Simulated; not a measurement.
# What PBE and CCSD(T) cost for CH8BNO2

CH8BNO2 has 13 atoms, and is taken here as neutral and with spin multiplicity 1. A run at the CCSD(T)/def2-TZVPP level (267 basis functions) finished in 96 s, on 8 threads of a virtual AMD Turin. Every run below took under five minutes.

Neighbour distances include: B–O 1.43 to 1.44 Å, C–N 1.46 Å, B–N 1.68 Å, O–H 0.96 Å. The geometry need not be a minimum. Single points, run with an electronic-structure code. Hardware for each run: 8 threads of a virtual AMD Turin.

| Method | Basis | Energy (hartree) | Correlation energy (hartree) | HOMO–LUMO gap (eV) | Wall time | Notes |
| --- | --- | --- | --- | --- | --- | --- |
| BLYP-D4 | def2-TZVPP (267 functions) | −273.11509 | – | – | 1.9 s |  |
| PBE-D4 | def2-TZVPP (267 functions) | −272.86323 | – | – | 2.0 s |  |
| B97M-V | def2-TZVPP (267 functions) | −273.14150 | – | – | 4.3 s |  |
| r²SCAN-D4 | def2-TZVPP (267 functions) | −273.04169 | – | – | 2.2 s |  |
| HF | STO-3G (33 functions) | −267.92615 | – | – | 0.30 s |  |
| B3LYP-D4 | def2-TZVPP (267 functions) | −273.21359 | – | – | 2.2 s |  |
| PBE0-D4 | def2-TZVPP (267 functions) | −272.88324 | – | 7.66 | 2.4 s |  |
| ωB97M-V | def2-TZVPP (267 functions) | −273.07851 | – | – | 4.2 s |  |
| B2PLYP | def2-TZVPP (267 functions) | −272.98244 | – | – | 4.1 s | 5 frozen orbitals |
| MP2 | def2-QZVPP (525 functions) | −272.69078 | −1.07788 | – | 16 s | 5 frozen orbitals |
| RPA@PBE | def2-TZVPP (267 functions) | −273.14966 | −1.60284 | – | 4.0 s | 5 frozen orbitals |
| CCSD(T) | def2-TZVPP (267 functions) | −272.67526 | −1.07549 | – | 96 s | 5 frozen orbitals |

On like hardware and at like settings, B2PLYP/def2-TZVPP took about 2.0 times as long as PBE-D4/def2-TZVPP, RPA@PBE/def2-TZVPP about 2.0 times and CCSD(T)/def2-TZVPP about 48 times. No ratio to PBE-D4/def2-TZVPP is drawn for MP2/def2-QZVPP, since the runs differ in settings.

The CCSD(T)/def2-TZVPP run was launched with `dft run in.yaml --threads 8 --pin off --events-out ev --progress --plain --max-ram 19148MiB`.

Times are wall-clock times, each measured once on a shared host, where other jobs can slow it. The program was a development build of December 2026, and later builds may differ in speed. Unless noted, its times include a search for a lower state from other starts. The results hold for the settings shown, and need not be converged.
